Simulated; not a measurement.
How long does B3LYP take for EuSi2?

The system is a crystal of composition EuSi2. A run at the B3LYP level (3 atoms, 6×6×4 k mesh) needed 58 s, on 4 threads of an Arm Neoverse V2, building on an earlier run.

Cell: 3 atoms, space group P6/mmm, edges of 4.102, 4.102 and 4.374 Å, angles of 90°, 90° and 120°, 21.24 Å³ per atom. Single points with forces, stress, populations and fields on a grid, run with an electronic-structure code. Settings: plane waves to 420 eV with PAW; a 6×6×4 k mesh; spin-polarised. Each run used 4 threads of an Arm Neoverse V2.

Method  Gap (eV)  Pressure (GPa)  Net moment (μB)  Wall time  Notes
PBE     none      −2.0            6.74             1.9 s
HF      none      8.7             6.96             3.4 min    started from an earlier run; also DOS
B3LYP   none      2.3             6.96             58 s       started from an earlier run; also DOS

No ratio to PBE is drawn for B3LYP, since the runs differ in settings.

The starting cell is the same as above. Relaxations at fixed volume, computed with an electronic-structure code. Further output: populations. Settings: a 6×6×6 k mesh; spin-polarised; started from an earlier run. Each run used 4 threads of an Intel Xeon Platinum 8488C (Sapphire Rapids).

Method       Basis        Gap (eV)  Net moment (μB)  Wall time  Notes
BLYP+U       PAW, 420 eV  none      7.03             4.6 s      U = 6 eV on Eu
r²SCAN-D4+U  PAW, 500 eV  none      7.10             11 s       U = 4 eV on Eu

No cost ratio is given, since the runs differ in settings.

The B3LYP run was launched with:
    dft run input.yaml --threads 4 --pin off --max-ram 6144MiB --backend cpu --events-out ev --progress --plain --runs-dir out

Each time is the wall time of a single run on a shared host, where other jobs can slow it. The program was a development build of December 2026, and later builds may differ in speed. With spin, its times can include a search for a lower state. Results belong to these settings; their convergence is not shown here.
